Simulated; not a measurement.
# How long does CCSD(T) take for C4H2F2O?

C4H2F2O (SMILES Fc1ccoc1F) has 9 atoms, and is taken here as neutral and with spin multiplicity 1. A run at the CCSD(T)/def2-SVP level (108 basis functions) needed 29 s, on 2 threads of an Intel Xeon at 2.5 GHz (Skylake/Cascade Lake). Every run below took under a minute.

Neighbour distances: C–F 1.31 to 1.33 Å, C–O 1.34 to 1.37 Å, C–C 1.36 to 1.43 Å, C–H 1.09 Å. Single points, computed with an electronic-structure code. Each one ran with 2 threads of an Intel Xeon at 2.5 GHz (Skylake/Cascade Lake).

| Method | Basis | Energy (hartree) | Correlation energy (hartree) | Wall time | Notes |
| --- | --- | --- | --- | --- | --- |
| MP2 | def2-TZVPP (245 functions) | −427.82746 | −1.34080 | 16 s | 7 frozen orbitals |
| CCSD(T) | def2-SVP (108 functions) | −427.08849 | −1.11494 | 29 s | 7 frozen orbitals |

No ratio is drawn from the two times, since the runs differ in settings.

Another geometry was used too. Neighbour distances: C–F 1.32 to 1.33 Å, C–O 1.34 to 1.35 Å, C–C 1.36 to 1.42 Å, C–H 1.07 Å. Single point, computed with an electronic-structure code. Settings: def2-SVP (108 functions); no search from other starts. r²SCAN-D4 took 4.2 s on 2 threads of an Intel Xeon at 2.5 GHz (Skylake/Cascade Lake). Result: energy −427.94950 hartree, HOMO–LUMO gap 5.08 eV.

The CCSD(T)/def2-SVP run was launched with `dft run input.yaml --threads 2 --pin off --max-ram 5220MiB --events-out events.jsonl --progress --plain --runs-dir runs`.

Each time is the wall time of a single run on a shared host, where other jobs can slow it. The program was a development build of December 2026, and later builds may differ in speed. Unless noted, its times include a search for a lower state from other starts. The results hold for the settings shown, and need not be converged.
